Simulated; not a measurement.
# What PBE and CCSD(T) cost for GaH3SO

GaH3SO has 6 atoms, and is taken here as neutral and with spin multiplicity 1. A run at the CCSD(T)/def2-TZVPP level (163 basis functions) finished in 27 s, on 2 threads of an Intel Xeon Platinum 8259CL (Cascade Lake). Every run below took under a minute.

Neighbour distances: Ga–S 2.35 Å, S–H 1.34 Å, O–H 0.96 to 0.97 Å. No bond of normal length joins H2O and GaHS, which come within 2.41 Å. Single points, run with an electronic-structure code. Settings: def2-TZVPP (163 functions). Each one ran with 2 threads of an Intel Xeon Platinum 8259CL (Cascade Lake).

| Method | Energy (hartree) | Correlation energy (hartree) | HOMO–LUMO gap (eV) | Wall time | Notes |
| --- | --- | --- | --- | --- | --- |
| PBE-D4 | −2399.63127 | – | – | 1.6 s |  |
| r²SCAN-D4 | −2400.09116 | – | – | 3.3 s |  |
| B3LYP-D4 | −2400.25162 | – | – | 2.5 s |  |
| PBE0-D4 | −2399.69807 | – | 4.98 | 2.4 s |  |
| ωB97M-V | −2400.01627 | – | – | 7.0 s |  |
| CCSD(T) | −2398.17656 | −0.69469 | – | 27 s | 15 frozen orbitals |

With matching settings and hardware, r²SCAN-D4 took about 2.0 times as long as PBE-D4, ωB97M-V about 4.4 times and CCSD(T) about 17 times.

The CCSD(T) run was launched with `dft run in.yaml --threads 2 --pin off --events-out ev --progress --plain --max-ram 4352MiB`.

Each time is the wall time of a single run on a host shared with other jobs, which makes it rough. The times of the program are those of a development build of December 2026. Unless noted, its times include a search for a lower state from other starts. The results hold for the settings shown, and need not be converged.
